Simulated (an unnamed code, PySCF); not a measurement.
# CH6FGaSi: results and run times by method

CH6FGaSi has 10 atoms, and is taken here as neutral and with spin multiplicity 1. A run at the CCSD(T)/def2-SVP level (108 basis functions) finished in 8.1 s in the unnamed code, on 2 threads of an AMD EPYC 7R43 (Zen 3).

Neighbour distances include: Ga–Si 2.86 Å, Ga–C 2.02 Å, Si–F 1.69 Å, Si–C 1.84 Å. Single points, run with the unnamed code. Each run used 2 threads of an AMD EPYC 7R43 (Zen 3).

| Method | Basis | Energy (hartree) | Correlation energy (hartree) | HOMO–LUMO gap (eV) | Dipole (D) | Wall time | Notes |
| --- | --- | --- | --- | --- | --- | --- | --- |
| PBE0 | def2-TZVPD (228 functions) | −2355.50164 | – | 6.79 | 1.98 | 7.5 s | also forces |
| MP2 | def2-TZVPP (236 functions) | −2353.89689 | −0.78900 | – | – | 5.1 s | 16 frozen orbitals |
| CCSD(T) | def2-SVP (108 functions) | −2353.28048 | −0.69793 | – | – | 8.1 s | 16 frozen orbitals |

No ratio to PBE0/def2-TZVPD is drawn for MP2/def2-TZVPP or CCSD(T)/def2-SVP, since the runs differ in settings.

Another geometry was used too. Neighbour distances include: Ga–Si 2.89 Å, Ga–C 2.06 Å, Si–F 1.71 Å, Si–C 1.88 Å. Single points with forces, run with PySCF 2.14.0. Settings: def2-SVP (108 functions). Each one ran with 1 thread of an Intel Xeon at 2.7 GHz.

| Method | Energy (hartree) | HOMO–LUMO gap (eV) | Dipole (D) |
| --- | --- | --- | --- |
| BLYP | −2355.51244 | 4.95 | 2.59 |
| HF | −2352.57824 | 12.87 | 3.05 |
| PBE0 | −2354.97582 | 7.03 | 2.70 |

At the same numerical settings on the same kind of machine, PBE0 took about as long as BLYP.

The CCSD(T)/def2-SVP run was launched with `dft run input.yaml --threads 2 --pin off --max-ram 4350MiB --events-out events.jsonl --progress --plain --runs-dir runs`.

Times are wall-clock times, each measured once on a shared host, where other jobs can slow it. The unnamed code was a development build of December 2026, and later builds may differ in speed. Unless noted, its times include a search for a lower state from other starts. The results hold for the settings shown, and need not be converged.
